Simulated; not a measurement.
# How long does r²SCAN take for AlSnSiH6?

AlSnSiH6 has 9 atoms, and is taken here as neutral and with spin multiplicity 2. A run at the r²SCAN-D4/def2-SVP level (92 basis functions) took 4.2 s, on 2 threads of an Arm Neoverse V2. Every run below took under ten seconds.

Neighbour distances include: Sn–Si 2.73 Å, Al–Sn 2.89 Å, Al–Si 2.53 Å, Sn–H 1.85 Å. Single points, run with an electronic-structure code. Settings: unrestricted. Each one ran with 2 threads of an Arm Neoverse V2.
- r²SCAN-D4 (def2-SVP, 92 functions; no search from other starts; core potential): 4.2 s; energy −749.60147 hartree
- HF (STO-3G, 51 functions): 0.72 s; energy −6491.26484 hartree

No ratio is drawn from the two times, since the runs differ in settings.

The r²SCAN-D4/def2-SVP run was launched with `dft run input.yaml --threads 2 --pin off --max-ram 4350MiB --events-out events.jsonl --progress --plain --runs-dir runs`.

Each time is the wall time of a single run on a host shared with other jobs, which makes it rough. The times of the program are those of a development build of December 2026. Unless noted, its times include a search for a lower state from other starts. Results belong to these settings; their convergence is not shown here.
